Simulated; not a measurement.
How long does CCSD(T) take for Sn3Ge?

Sn3Ge has 4 atoms, and is taken here with a charge of +1 and with spin multiplicity 2. A run at the CCSD(T)/def2-SVP level (110 basis functions) finished in 28 s, on 4 threads of an AMD EPYC 9R45 (Zen 5), building on an earlier run. Every run below took under a minute.

Neighbour distances: Sn–Sn 2.89 Å, Sn–Ge 2.59 to 2.81 Å. Single points, computed with an electronic-structure code. Settings: unrestricted; no search from other starts; core potential. Each one ran with 4 threads of an AMD EPYC 9R45 (Zen 5).

Method     Basis                      Energy (hartree)  Correlation energy (hartree)  Wall time  Notes
PBE-D4     def2-TZVP (198 functions)  −2719.45553       –                             5.0 s      started from an earlier run
r²SCAN-D4  def2-TZVP (198 functions)  −2719.98026       –                             12 s       started from an earlier run
PBE0-D4    def2-TZVP (198 functions)  −2719.51148       –                             13 s
CCSD(T)    def2-SVP (110 functions)   −2715.49940       −0.52785                      28 s       21 frozen orbitals; started from an earlier run

No ratio to PBE-D4/def2-TZVP is drawn for r²SCAN-D4/def2-TZVP, PBE0-D4/def2-TZVP or CCSD(T)/def2-SVP, because of different settings or a start from an earlier run. ⟨S²⟩ of the unrestricted determinant reaches 1.01, against 0.75 for a pure spin state.

The CCSD(T)/def2-SVP run was launched with:
    dft run in.yaml --threads 4 --pin off --events-out ev --progress --plain --max-ram 4787MiB

Times are wall-clock times, each measured once on a shared host, where other jobs can slow it. The program was a development build of December 2026, and later builds may differ in speed. Results belong to these settings; their convergence is not shown here.
